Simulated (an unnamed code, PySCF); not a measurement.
# How long does CCSD(T) take for C4H7NOS2?

C4H7NOS2 (SMILES NC(=O)C1SCCS1) has 15 atoms, and is taken here as neutral and with spin multiplicity 1. A run at the CCSD(T)/def2-SVP level (155 basis functions) finished in 40 s in the unnamed code, on 4 threads of an Arm Neoverse V1.

Neighbour distances include: C–S 1.83 to 1.85 Å, C–O 1.22 Å, C–N 1.36 Å, C–C 1.53 to 1.54 Å. Single points, run with the unnamed code. Each run used 4 threads of an Arm Neoverse V1.

| Method | Basis | Energy (hartree) | Correlation energy (hartree) | Wall time | Notes |
| --- | --- | --- | --- | --- | --- |
| MP2 | def2-TZVPP (368 functions) | −1081.51394 | −1.44909 | 12 s | 16 frozen orbitals |
| CCSD(T) | def2-SVP (155 functions) | −1080.71821 | −1.25983 | 40 s | 16 frozen orbitals |

No cost ratio is given, since the runs differ in settings.

Another geometry was used too. Neighbour distances include: C–S 1.80 to 1.85 Å, C–O 1.21 Å, C–N 1.35 Å, C–C 1.51 to 1.53 Å. NMR calculation, computed with PySCF 2.14.0 (with in-house routines). Settings: 6-311G** (202 functions); density fitting; X3LYP. Result: mean C shielding 104.9 ppm, mean H shielding 28.42 ppm, HOMO–LUMO gap 6.00 eV.

Neighbour distances include: C–S 1.80 to 1.85 Å, C–O 1.21 Å, C–N 1.35 Å, C–C 1.51 to 1.53 Å. Single point, computed with the unnamed code. Settings: def2-SVP (155 functions); no search from other starts. r²SCAN-D4 took 2.3 s on 4 threads of an Arm Neoverse V1. Result: energy −1082.34608 hartree.

The CCSD(T)/def2-SVP run was launched with `dft run input.yaml --threads 4 --pin off --max-ram 7830MiB --events-out events.jsonl --progress --plain --runs-dir runs`.

Each time is the wall time of a single run on a shared host, where other jobs can slow it. The times of the unnamed code are those of a development build of December 2026. Unless noted, its times include a search for a lower state from other starts. The results hold for the settings shown, and need not be converged.
